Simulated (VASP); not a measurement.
# Ca4ZrTi3O12 at 2 levels of theory: results, times and hardware

The system is a supercell of composition Ca4ZrTi3O12. A run at the r²SCAN level (20 atoms, 2×2×2 shifted k mesh) needed 6.5 min in VASP, with 1 MPI rank on an AMD EPYC (Zen 5). Every run below took under ten minutes.

Cell: 20 atoms, edges of 7.683, 7.683 and 3.841 Å, angles of 90°, 11.34 Å³ per atom. Single points with forces and stress, run with VASP 6.6.1. Settings: a 2×2×2 shifted k mesh; no spin polarisation. Hardware for each run: 1 MPI rank on an AMD EPYC (Zen 5).
- PBEsol (plane waves to 520 eV with PAW (Ca_sv, O, Ti_sv, Zr_sv)): 2.2 min; gap 2.84 eV, pressure 14.5 GPa, largest force 6.200 eV/Å
- r²SCAN (plane waves to 580 eV with PAW (Ca_sv, O, Ti_sv, Zr_sv)): 6.5 min; gap 3.27 eV, pressure 17.2 GPa, largest force 6.385 eV/Å

No cost ratio is given, since the runs differ in settings. The forces show that the atoms are well away from equilibrium. The time of r²SCAN includes a first step with PBE, which took 2.0 min.

Each step of the r²SCAN run was launched with `mpirun -np 1 vasp_std > vasp.out`.

Each time is the wall time of a single run on a shared host, where other jobs can slow it. Gaps lie between the cell's highest filled and lowest empty level on the k mesh. The 2×2×2 mesh is coarse, and a denser one would cost more. The results hold for the settings shown, and need not be converged.
